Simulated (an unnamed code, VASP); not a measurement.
Timings for Li2S: HSE06 and more

The system is a periodic cell of composition Li2S. A run at the HSE06 level (96 atoms, 1×1×1 k mesh) finished in 1.8 min in the unnamed code, on 8 threads of an AMD EPYC 9R45 (Zen 5).

Cell: 96 atoms, space group Fm-3m, edges of 11.314 Å, angles of 90°, 15.09 Å³ per atom. Single points with forces, populations and analysis of states, computed with the unnamed code. Settings: a 1×1×1 k mesh; no spin polarisation. Each run used 8 threads of an AMD EPYC 9R45 (Zen 5).

Method  Basis        Gap (eV)  Wall time  Notes
r²SCAN  PAW, 500 eV  3.86      9.5 s
HSE06   PAW, 420 eV  4.33      1.8 min    also fields on a grid

No cost ratio is given, since the runs differ in settings.

The cell is the same as above. Single point, run with VASP 6.6.1. Settings: plane waves to 750 eV with PAW (Li_sv, S); a 1×1×1 shifted k mesh; no spin polarisation; symmetry off. PBEsol result: gap 3.81 eV, pressure −0.1 GPa.

The HSE06 run was launched with:
    dft run in.yaml --threads 8 --pin off --max-ram 15200MiB --runs-dir r --events-out ev --progress --plain

Times are wall-clock times, each measured once on a shared host, where other jobs can slow it. The times of the unnamed code are those of a development build of December 2026. Gaps are read on the k mesh, which can miss the band edges. Results belong to these settings; their convergence is not shown here.
